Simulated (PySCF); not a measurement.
# What revPBE and PBE0 cost for C4H10NPSi

C4H10NPSi (SMILES C#CCN(C)[SiH2]P) has 17 atoms, and is taken here as neutral and with spin multiplicity 1. An NMR calculation at the PBE0/pcSseg-1 level (183 basis functions) needed 30 s in PySCF, on 1 thread of an Arm Neoverse V1. Every run below took under a minute.

Neighbour distances include: Si–P 2.24 Å, Si–N 1.72 Å, C–N 1.44 to 1.45 Å, C–C 1.20 to 1.45 Å. NMR calculations, run with PySCF 2.14.0 (with in-house routines). Settings: density fitting. Each run used 1 thread of an Arm Neoverse V1.
- revPBE (def2-SVPD, 228 functions): 50 s; mean C shielding 136.4 ppm, mean H shielding 28.78 ppm, HOMO–LUMO gap 4.80 eV
- PBE0 (pcSseg-1, 183 functions; also field gradients): 30 s; mean C shielding 125.3 ppm, mean H shielding 28.75 ppm, HOMO–LUMO gap 7.02 eV
- mPW1PW91 (pcSseg-1, 183 functions; continuum solvent, acetonitrile; also field gradients): 31 s; mean C shielding 124.5 ppm, mean H shielding 28.67 ppm, HOMO–LUMO gap 7.12 eV

No ratio to revPBE/def2-SVPD is drawn for PBE0/pcSseg-1 or mPW1PW91/pcSseg-1, since the runs differ in settings.

Each time is the wall time of a single run on a host shared with other jobs, which makes it rough. The results hold for the settings shown, and need not be converged.
